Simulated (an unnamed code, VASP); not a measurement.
# Na2AgBr3: results and run times by method

The system is a crystal of composition Na2AgBr3. A relaxation of cell and atoms at the r²SCAN+rVV10 level (6 atoms, 6×6×2 k mesh) took 60 min in VASP, with 1 MPI rank on an AMD EPYC (Zen 5).

Starting cell: 6 atoms, space group P-3m1, edges of 4.159, 4.159 and 9.977 Å, angles of 90°, 90° and 120°, 24.91 Å³ per atom. Relaxation of cell and atoms, computed with VASP 6.6.1. Settings: plane waves to 550 eV with PAW (Ag, Br, Na_pv); a 6×6×2 k mesh; no spin polarisation. r²SCAN+rVV10 took 60 min with 1 MPI rank on an AMD EPYC (Zen 5). Result: relaxed volume 24.88 Å³/atom, gap 3.07 eV.

The time of r²SCAN+rVV10 includes a first relaxation with PBE, which took 4.1 min.

Starting cell: 6 atoms, space group P1, edges of 4.032, 4.088 and 9.820 Å, angles of 90.6°, 89.7° and 118.7°, 23.65 Å³ per atom. Relaxation of cell and atoms, computed with the unnamed code. Settings: plane waves to 420 eV with PAW; a 6×6×2 k mesh; no spin polarisation; PBEsol. Result: relaxed volume 24.92 Å³/atom, gap 2.28 eV.

Each step of the r²SCAN+rVV10 run was launched with `mpirun -np 1 vasp_std > vasp.out`.

Each time is the wall time of a single run on a host shared with other jobs, which makes it rough. The unnamed code was a development build of December 2026. Gaps are read on the k mesh, which can miss the band edges. Results belong to these settings; their convergence is not shown here.
